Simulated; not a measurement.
# S3 at 11 levels of theory: results, times and hardware

S3 has 3 atoms, and is taken here as neutral and with spin multiplicity 5, which need not be its ground state. A run at the CCSD(T)/def2-TZVPP level (126 basis functions) took 7.0 s, on 4 threads of an Arm Neoverse V1, building on an earlier run.

Neighbour distances: S–S 2.14 Å. Single points, computed with an electronic-structure code. Settings: unrestricted; no search from other starts. Hardware for each run: 4 threads of an Arm Neoverse V1.

| Method | Basis | Energy (hartree) | Correlation energy (hartree) | Wall time | Notes |
| --- | --- | --- | --- | --- | --- |
| BLYP-D4 | def2-TZVP (111 functions) | −1194.51721 | – | 3.8 s | started from an earlier run |
| PBE-D4 | def2-TZVP (111 functions) | −1193.99866 | – | 3.6 s | started from an earlier run |
| B97M-V | def2-TZVP (111 functions) | −1194.17530 | – | 11 s | started from an earlier run |
| r²SCAN-D4 | def2-TZVP (111 functions) | −1194.41840 | – | 12 s | started from an earlier run |
| HF | 6-31G (39 functions) | −1192.36872 | – | 0.35 s |  |
| BHLYP-D4 | def2-TZVP (111 functions) | −1194.48007 | – | 4.0 s | started from an earlier run |
| CAM-B3LYP-D4 | def2-TZVP (111 functions) | −1194.51225 | – | 4.2 s | started from an earlier run |
| HSE06-D4 | def2-TZVP (111 functions) | −1194.05454 | – | 7.0 s | started from an earlier run |
| MP2 | def2-TZVP (111 functions) | −1192.96585 | −0.43852 | 1.1 s | 15 frozen orbitals; started from an earlier run |
| RPA@PBE | def2-TZVP (111 functions) | −1193.28025 | −0.82198 | 2.4 s | 15 frozen orbitals; started from an earlier run |
| CCSD(T) | def2-TZVPP (126 functions) | −1193.06140 | −0.53393 | 7.0 s | 15 frozen orbitals; started from an earlier run |

No ratio to PBE-D4/def2-TZVP is drawn for the higher levels, because of different settings or a start from an earlier run. The T1 diagnostic reaches 0.045, so coupled cluster is less dependable here than usual.

The CCSD(T)/def2-TZVPP run was launched with `dft run in.yaml --threads 4 --pin off --events-out ev --progress --plain --max-ram 3916MiB`.

Each time is the wall time of a single run on a shared host, where other jobs can slow it. The program was a development build of December 2026, and later builds may differ in speed. The results hold for the settings shown, and need not be converged.
